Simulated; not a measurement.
# Cu2H4 at 2 levels of theory: results, times and hardware

Cu2H4 has 6 atoms, and is taken here with a charge of +1 and with spin multiplicity 2. A geometry optimisation at the ωB97X-V/def2-TZVPP level (184 basis functions) finished in 71 s, on 4 threads of an Intel Xeon Platinum 8259CL (Cascade Lake). Every run below took under five minutes.

Neighbour distances at the start: Cu–Cu 2.30 Å, Cu–H 1.84 Å. Geometry optimisation, computed with an electronic-structure code. Settings: def2-TZVPP (184 functions); unrestricted. ωB97X-V took 71 s on 4 threads of an Intel Xeon Platinum 8259CL (Cascade Lake). Result: energy −3282.81729 hartree.

Neighbour distances at the start: Cu–Cu 2.50 Å, Cu–H 1.79 Å. Geometry optimisation, computed with an electronic-structure code. Settings: def2-TZVPP (184 functions); unrestricted. PBE took 41 s on 4 threads of an Intel Xeon Platinum 8259CL (Cascade Lake). Result: energy −3282.64703 hartree.

The ωB97X-V run was launched with `dft run input.yaml --threads 4 --pin off --max-ram 12288MiB --backend cpu --events-out ev --progress --plain --runs-dir out`.

Each time is the wall time of a single run on a host shared with other jobs, which makes it rough. The program was a development build of December 2026, and later builds may differ in speed. Unless noted, its times include a search for a lower state from other starts. The results hold for the settings shown, and need not be converged.
